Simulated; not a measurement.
# Timings for C4H10N2Si: B97 and PBE0

C4H10N2Si has 17 atoms, and is taken here with a charge of +1 and with spin multiplicity 2. A run at the PBE0/def2-TZVPP level (368 basis functions) needed 2.2 min, on 8 threads of an Intel Xeon at 2.5 GHz. Every run below took under five minutes.

Neighbour distances include: Si–N 1.72 Å, Si–C 1.87 Å, C–C 1.33 Å, N–H 1.01 Å. Single points, run with an electronic-structure code. Settings: unrestricted. Each one ran with 8 threads of an Intel Xeon at 2.5 GHz.

| Method | Basis | Energy (hartree) | Wall time |
| --- | --- | --- | --- |
| B97 | cc-pVTZ-DK (354 functions) | −557.85791 | 2.4 min |
| PBE0 | def2-TZVPP (368 functions) | −556.82046 | 2.2 min |

No ratio is drawn from the two times, since the runs differ in settings.

The PBE0/def2-TZVPP run was launched with `dft run in.yaml --threads 8 --pin off --events-out ev --progress --plain --max-ram 20889MiB`.

Each time is the wall time of a single run on a shared host, where other jobs can slow it. The program was a development build of December 2026, and later builds may differ in speed. Unless noted, its times include a search for a lower state from other starts. Results belong to these settings; their convergence is not shown here.
